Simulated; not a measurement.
# How long does CCSDT(Q) take for CHGeSi?

CHGeSi has 4 atoms, and is taken here with a charge of +1 and with spin multiplicity 1. A run at the CCSDT(Q)/cc-pVDZ level (64 basis functions) finished in 81 s, on 1 thread of an Intel Xeon Platinum 8488C (Sapphire Rapids). Every run below took under five minutes.

Neighbour distances: Ge–Si 2.50 Å, Ge–C 1.91 Å, Si–C 1.74 Å, C–H 1.08 Å. Single points, run with an electronic-structure code. Each one ran with 1 thread of an Intel Xeon Platinum 8488C (Sapphire Rapids).

| Method | Basis | Energy (hartree) | Correlation energy (hartree) | Wall time | Notes |
| --- | --- | --- | --- | --- | --- |
| BLYP | cc-pVDZ (64 functions) | −2404.84878 | – | 7.5 s | unrestricted |
| PBE | cc-pVDZ (64 functions) | −2404.28305 | – | 9.0 s | unrestricted |
| r²SCAN | cc-pVDZ (64 functions) | −2404.72148 | – | 18 s | unrestricted |
| HF | cc-pVDZ (64 functions) | −2402.36502 | – | 6.0 s | unrestricted |
| B3LYP | cc-pVDZ (64 functions) | −2404.85654 | – | 3.3 s | unrestricted |
| PBE0 | cc-pVDZ (64 functions) | −2404.35808 | – | 10 s | unrestricted |
| ωB97M-V | cc-pVDZ (64 functions) | −2404.65626 | – | 11 s | unrestricted |
| B2PLYP | cc-pVDZ (64 functions) | −2404.21488 | – | 23 s | 20 frozen orbitals; unrestricted |
| MP2 | 6-31G (53 functions) | −2402.38696 | −0.39554 | 0.81 s | no frozen orbitals |
| RPA@PBE | cc-pVDZ (64 functions) | −2402.79451 | −0.46654 | 13 s | 20 frozen orbitals; unrestricted |
| MRCISD+Q(8,8) | cc-pVDZ (64 functions) | −2402.67419 | – | 26 s | frozen core |
| CCSD(T) | cc-pVDZ (64 functions) | −2402.67418 | −0.30916 | 28 s | 20 frozen orbitals; unrestricted |
| CCSDT(Q) | cc-pVDZ (64 functions) | −2402.67729 | −0.31227 | 81 s | 20 frozen orbitals; unrestricted |

No ratio to PBE/cc-pVDZ is drawn for the higher levels, because of different settings or searches for a lower state. ⟨S²⟩ of the unrestricted determinant reaches 0.46, against 0.00 for a pure spin state. CCSDT(Q)/cc-pVDZ lies 3.11 millihartree below CCSD(T)/cc-pVDZ. The T1 diagnostic reaches 0.096, so coupled cluster is less dependable here than usual.

The CCSDT(Q)/cc-pVDZ run was launched with `dft run in.yaml --threads 1 --pin off --events-out ev --progress --plain --max-ram 2393MiB`.

Times are wall-clock times, each measured once on a shared host, where other jobs can slow it. The times of the program are those of a development build of December 2026. Unless noted, its times include a search for a lower state from other starts. Results belong to these settings; their convergence is not shown here.
